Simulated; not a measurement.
# The cost of calculations on Na6CaTa8O24

The system is a supercell of composition Na6CaTa8O24. A run at the r²SCAN level (39 atoms, 1×1×1 shifted k mesh) needed 13 s, on 7 threads of an Arm Neoverse V2.

Starting cell: 39 atoms, edges of 7.890 Å, angles of 90°, 12.60 Å³ per atom. Relaxation of the atoms, run with an electronic-structure code. Further output: populations. Settings: plane waves to 420 eV with PAW; a 1×1×1 shifted k mesh; no spin polarisation; symmetry off. PBEsol took 71 s on 7 threads of an Arm Neoverse V2. Result: gap 3.37 eV.

Cell: 39 atoms, edges of 7.890 Å, angles of 90°, 12.60 Å³ per atom. Its atoms' positions may differ from those above. Single point with forces, populations and analysis of states, computed with an electronic-structure code. Settings: plane waves to 500 eV with PAW; a 1×1×1 shifted k mesh; no spin polarisation; symmetry off. r²SCAN took 13 s on 7 threads of an Arm Neoverse V2. Result: gap 3.84 eV, largest force 0.095 eV/Å.

The r²SCAN run was launched with `dft run in.yaml --threads 7 --pin off --max-ram 13300MiB --runs-dir r --events-out ev --progress --plain`.

Each time is the wall time of a single run on a shared host, where other jobs can slow it. The program was a development build of December 2026, and later builds may differ in speed. Gaps lie between the cell's highest filled and lowest empty level on the k mesh. The 1×1×1 mesh is coarse, and a denser one would cost more. Results belong to these settings; their convergence is not shown here.
